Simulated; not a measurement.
# MgBH2Cl at 6 levels of theory: results, times and hardware

MgBH2Cl has 5 atoms, and is taken here as neutral and with spin multiplicity 1. A run at the CCSD(T)/def2-TZVPP level (133 basis functions) took 15 s, on 2 threads of an Arm Neoverse V1. Every run below took under a minute.

Neighbour distances: B–Cl 1.73 Å, B–H 1.19 Å. No bond of normal length joins BH2Cl and Mg, which come within 4.00 Å. Single points, computed with an electronic-structure code. Settings: def2-TZVPP (133 functions). Each one ran with 2 threads of an Arm Neoverse V1.

| Method | Energy (hartree) | Correlation energy (hartree) | HOMO–LUMO gap (eV) | Wall time | Notes |
| --- | --- | --- | --- | --- | --- |
| PBE-D4 | −685.99529 | – | – | 1.1 s |  |
| r²SCAN-D4 | −686.26948 | – | – | 2.8 s |  |
| B3LYP-D4 | −686.40710 | – | – | 1.6 s |  |
| PBE0-D4 | −686.05905 | – | 3.45 | 1.4 s |  |
| ωB97M-V | −686.30453 | – | – | 5.5 s |  |
| CCSD(T) | −685.53674 | −0.54138 | – | 15 s | 7 frozen orbitals |

On like hardware and at like settings, r²SCAN-D4 took about 2.4 times as long as PBE-D4, ωB97M-V about 4.8 times and CCSD(T) about 13 times.

The CCSD(T) run was launched with `dft run in.yaml --threads 2 --pin off --events-out ev --progress --plain --max-ram 4352MiB`.

Times are wall-clock times, each measured once on a shared host, where other jobs can slow it. The program was a development build of December 2026, and later builds may differ in speed. Unless noted, its times include a search for a lower state from other starts. The results hold for the settings shown, and need not be converged.
